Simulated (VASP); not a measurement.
# Y at 3 levels of theory: results, times and hardware

The system is a crystal of composition Y. A run at the r²SCAN level (1 atom, 8×8×8 k mesh) took 95 s in VASP, with 1 MPI rank on an AMD EPYC (Zen 5).

Cell: 1 atom, space group I4/mmm, edges of 3.719 Å, angles of 122.4°, 122.4° and 85.8°, 34.93 Å³ per atom. Single points, run with VASP 6.6.1. Settings: an 8×8×8 k mesh; no spin polarisation.

| Method | Basis | Gap (eV) | Pressure (GPa) | Wall time | Hardware |
| --- | --- | --- | --- | --- | --- |
| PBE | PAW (Y_sv), 500 eV | none | −2.7 | 26 s | 1 MPI rank, Intel Xeon Platinum 8259CL (Cascade Lake) |
| PBEsol | PAW (Y_sv), 500 eV | none | −4.4 | 22 s | 1 MPI rank, Intel Xeon (Emerald Rapids) |
| r²SCAN | PAW (Y_sv), 550 eV | none | −1.8 | 95 s | 1 MPI rank, AMD EPYC (Zen 5) |

No ratio to PBE is drawn for r²SCAN, since the runs differ in hardware and settings. The time of r²SCAN includes a first step with PBE, which took 18 s.

Each step of the r²SCAN run was launched with `mpirun -np 1 vasp_std > vasp.out`.

Times are wall-clock times, each measured once on a host shared with other jobs, which makes it rough. The results hold for the settings shown, and need not be converged.
